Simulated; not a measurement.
# CH5FGe2 at 2 levels of theory: results, times and hardware

CH5FGe2 (SMILES [H][Ge]([F])=[GeH][CH3]) has 9 atoms, and is taken here as neutral and with spin multiplicity 1. A run at the r²SCAN-D4/def2-SVP level (117 basis functions) needed 4.5 s, on 2 threads of an Arm Neoverse N1. Every run below took under ten seconds.

Neighbour distances include: Ge–Ge 2.66 Å, Ge–F 1.81 Å, Ge–C 2.03 Å, Ge–H 1.65 to 1.68 Å. Single points, computed with an electronic-structure code. Each run used 2 threads of an Arm Neoverse N1.

| Method | Basis | Energy (hartree) | Wall time | Notes |
| --- | --- | --- | --- | --- |
| r²SCAN-D4 | def2-SVP (117 functions) | −4294.22742 | 4.5 s | no search from other starts |
| HF | STO-3G (51 functions) | −4241.74647 | 0.55 s |  |

No ratio is drawn from the two times, since the runs differ in settings.

The r²SCAN-D4/def2-SVP run was launched with `dft run input.yaml --threads 2 --pin off --max-ram 4350MiB --events-out events.jsonl --progress --plain --runs-dir runs`.

Each time is the wall time of a single run on a shared host, where other jobs can slow it. The times of the program are those of a development build of December 2026. Unless noted, its times include a search for a lower state from other starts. Results belong to these settings; their convergence is not shown here.
